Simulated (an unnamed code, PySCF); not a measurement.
# Timings for C4H5BF2O2: r²SCAN and more

C4H5BF2O2 (SMILES O=C1CCOC1B(F)F) has 14 atoms, and is taken here as neutral and with spin multiplicity 1. An NMR calculation at the PBE0/pcSseg-1 level (178 basis functions) finished in PySCF.

Neighbour distances include: C–O 1.20 to 1.42 Å, B–F 1.31 Å, C–C 1.51 to 1.53 Å, B–C 1.60 Å. Single points, run with the unnamed code. Hardware for each run: 4 threads of an Arm Neoverse V1.
- r²SCAN-D4 (def2-SVP, 151 functions; no search from other starts): 2.4 s; energy −529.86264 hartree
- HF (STO-3G, 50 functions): 0.26 s; energy −520.79959 hartree

No ratio is drawn from the two times, since the runs differ in settings.

Another geometry was used too. Neighbour distances include: C–O 1.20 to 1.42 Å, B–F 1.31 Å, C–C 1.51 to 1.54 Å, B–C 1.60 Å. NMR calculation with field gradients and fields on a grid, computed with PySCF 2.14.0 (with in-house routines). Settings: pcSseg-1 (178 functions); density fitting; PBE0. Result: mean C shielding 84.7 ppm, mean H shielding 28.18 ppm, HOMO–LUMO gap 6.48 eV.

The r²SCAN-D4/def2-SVP run was launched with `dft run input.yaml --threads 4 --pin off --max-ram 7830MiB --events-out events.jsonl --progress --plain --runs-dir runs`.

Each time is the wall time of a single run on a host shared with other jobs, which makes it rough. The times of the unnamed code are those of a development build of December 2026. Unless noted, its times include a search for a lower state from other starts. The results hold for the settings shown, and need not be converged.
